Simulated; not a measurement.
# How long does CCSD(T) take for AlH3O?

AlH3O has 5 atoms, and is taken here as neutral and with spin multiplicity 1. A run at the CCSD(T)/def2-TZVPP level (115 basis functions) needed 6.3 s, on 1 thread of an Arm Neoverse V1. Every run below took under ten seconds.

Neighbour distances: Al–O 2.16 Å, Al–H 1.68 Å, O–H 0.97 Å. Single points, run with an electronic-structure code. Hardware for each run: 1 thread of an Arm Neoverse V1.
- PBE0 (def2-TZVPD, 110 functions; also forces): 2.1 s; energy −319.25820 hartree, HOMO–LUMO gap 3.81 eV, dipole 4.43 D
- CCSD(T) (def2-TZVPP, 115 functions; 6 frozen orbitals): 6.3 s; energy −318.89459 hartree, correlation energy −0.36400 hartree

No ratio is drawn from the two times, since the runs differ in settings.

The CCSD(T)/def2-TZVPP run was launched with `dft run input.yaml --threads 1 --pin off --max-ram 2610MiB --events-out events.jsonl --progress --plain --runs-dir runs`.

Times are wall-clock times, each measured once on a shared host, where other jobs can slow it. The times of the program are those of a development build of December 2026. Unless noted, its times include a search for a lower state from other starts. Results belong to these settings; their convergence is not shown here.
